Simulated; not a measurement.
# Timings for Al16N16F: PBE, HSE06 and more

The system is a supercell of composition Al16N16F with a charge of +1 per cell. A run at the HSE06 level (33 atoms, 1×1×1 shifted k mesh) took 16 s, on 8 threads of an Arm Neoverse V1, building on an earlier run.

Cell: 33 atoms, edges of 6.260, 6.260 and 10.035 Å, angles of 90°, 90° and 120°, 10.32 Å³ per atom. Single points with forces, run with an electronic-structure code. Settings: a 1×1×1 shifted k mesh; no spin polarisation. Each run used 8 threads of an Arm Neoverse V1.
- PBE (plane waves to 550 eV with PAW (an earlier set)): 2.4 s; gap 0.19 eV, largest force 0.021 eV/Å
- r²SCAN (plane waves to 500 eV with PAW (an earlier set)): 3.9 s; gap 0.21 eV, largest force 0.216 eV/Å
- HSE06 (plane waves to 420 eV with PAW (an earlier set); started from an earlier run; also populations and analysis of states): 16 s; gap 0.71 eV, largest force 0.216 eV/Å

No ratio to PBE is drawn for r²SCAN or HSE06, since the runs differ in settings. At one k point in this cell, the results of HSE06 may be off.

The HSE06 run was launched with `dft run input.yaml --threads 8 --pin off --max-ram 19783MiB --backend cpu --events-out ev --progress --plain --runs-dir out`.

Each time is the wall time of a single run on a shared host, where other jobs can slow it. The program was a development build of December 2026, and later builds may differ in speed. Gaps lie between the cell's highest filled and lowest empty level on the k mesh. The 1×1×1 mesh is coarse, and a denser one would cost more. The results hold for the settings shown, and need not be converged.
